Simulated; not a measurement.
The cost of calculations on SnH6S

SnH6S has 8 atoms, and is taken here as neutral and with spin multiplicity 1. A run at the CCSD(T)/def2-TZVPP level (176 basis functions) took 18 s, on 2 threads of an Intel Xeon 6975P-C (Granite Rapids). Every run below took under a minute.

Neighbour distances: Sn–H 1.70 to 1.71 Å, S–H 1.34 Å. No bond of normal length joins SnH4 and H2S, which come within 3.26 Å. Single points, run with an electronic-structure code. Settings: core potential. Hardware for each run: 2 threads of an Intel Xeon 6975P-C (Granite Rapids).

Method     Basis                       Energy (hartree)  Correlation energy (hartree)  HOMO–LUMO gap (eV)  Wall time  Notes
LDA        def2-TZVPP (176 functions)  −614.28756        –                             –                   0.65 s
PBE-D4     def2-TZVPP (176 functions)  −615.88217        –                             –                   1.0 s
B97M-V     def2-TZVPP (176 functions)  −615.97983        –                             –                   4.2 s
r²SCAN-D4  def2-TZVPP (176 functions)  −616.11955        –                             –                   1.6 s
B3LYP-D4   def2-TZVPP (176 functions)  −616.18170        –                             –                   1.3 s
PBE0-D4    def2-TZVPP (176 functions)  −615.93299        –                             7.96                1.3 s
ωB97M-V    def2-TZVPP (176 functions)  −615.97527        –                             –                   3.7 s
B2PLYP     def2-TZVPP (176 functions)  −615.72390        –                             –                   2.7 s      9 frozen orbitals
MP2        def2-QZVPP (332 functions)  −615.13821        −0.77312                      –                   8.0 s      9 frozen orbitals
RPA@PBE    def2-TZVPP (176 functions)  −615.22016        −0.90533                      –                   2.7 s      9 frozen orbitals
CCSD(T)    def2-TZVPP (176 functions)  −614.95449        −0.60290                      –                   18 s       9 frozen orbitals

At the same numerical settings on the same kind of machine, B2PLYP/def2-TZVPP took about 2.7 times as long as PBE-D4/def2-TZVPP, RPA@PBE/def2-TZVPP about 2.7 times and CCSD(T)/def2-TZVPP about 18 times. No ratio to PBE-D4/def2-TZVPP is drawn for MP2/def2-QZVPP, since the runs differ in settings.

The CCSD(T)/def2-TZVPP run was launched with:
    dft run in.yaml --threads 2 --pin off --events-out ev --progress --plain --max-ram 4352MiB

Times are wall-clock times, each measured once on a host shared with other jobs, which makes it rough. The times of the program are those of a development build of December 2026. Unless noted, its times include a search for a lower state from other starts. Results belong to these settings; their convergence is not shown here.
